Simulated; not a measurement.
The cost of calculations on C3H9Cl4FSiSn

C3H9Cl4FSiSn has 19 atoms, and is taken here as neutral and with spin multiplicity 1. A run at the CCSD(T)/def2-TZVPP level (510 basis functions) finished in 51 s, on one NVIDIA H100 GPU and 11 threads of an AMD EPYC 7R13 (Zen 3).

Neighbour distances: Sn–Cl 2.29 to 2.30 Å, Si–F 1.63 Å, Si–C 1.86 Å, C–H 1.09 Å. No bond of normal length joins C3H9FSi and SnCl4, which come within 2.93 Å. The geometry need not be a minimum. Single points, run with an electronic-structure code. Settings: core potential. Each one ran with one NVIDIA H100 GPU and 11 threads of an AMD EPYC 7R13 (Zen 3).

Method     Basis                       Energy (hartree)  Correlation energy (hartree)  HOMO–LUMO gap (eV)  Wall time  Notes
LDA        def2-TZVPP (510 functions)  −2555.40848       –                             –                   1.8 s
PBE-D4     def2-TZVPP (510 functions)  −2563.47380       –                             –                   1.8 s
B97M-V     def2-TZVPP (510 functions)  −2564.06215       –                             –                   2.4 s
r²SCAN-D4  def2-TZVPP (510 functions)  −2564.46143       –                             –                   2.0 s
B3LYP-D4   def2-TZVPP (510 functions)  −2564.82197       –                             –                   1.9 s
PBE0-D4    def2-TZVPP (510 functions)  −2563.68481       –                             5.94                1.9 s
ωB97M-V    def2-TZVPP (510 functions)  −2564.38400       –                             –                   2.5 s
PBE-QIDH   def2-TZVPP (510 functions)  −2563.03128       –                             –                   3.0 s      33 frozen orbitals
MP2        def2-QZVPP (930 functions)  −2561.43530       −2.33485                      –                   4.6 s      33 frozen orbitals
RPA@PBE    def2-TZVPP (510 functions)  −2562.05933       −3.16096                      –                   3.4 s      33 frozen orbitals
CCSD(T)    def2-TZVPP (510 functions)  −2561.17806       −2.15130                      –                   51 s       33 frozen orbitals

No ratio to PBE-D4/def2-TZVPP is drawn for the higher levels, because of different settings or a GPU on a shared host.

The CCSD(T)/def2-TZVPP run was launched with:
    dft run in.yaml --threads 11 --pin off --events-out ev --progress --plain --max-ram 120832MiB --backend cuda --devices 0, --max-vram 75GiB

Each time is the wall time of a single run on a shared host, where other jobs can slow it. The program was a development build of December 2026, and later builds may differ in speed. Unless noted, its times include a search for a lower state from other starts. The results hold for the settings shown, and need not be converged.
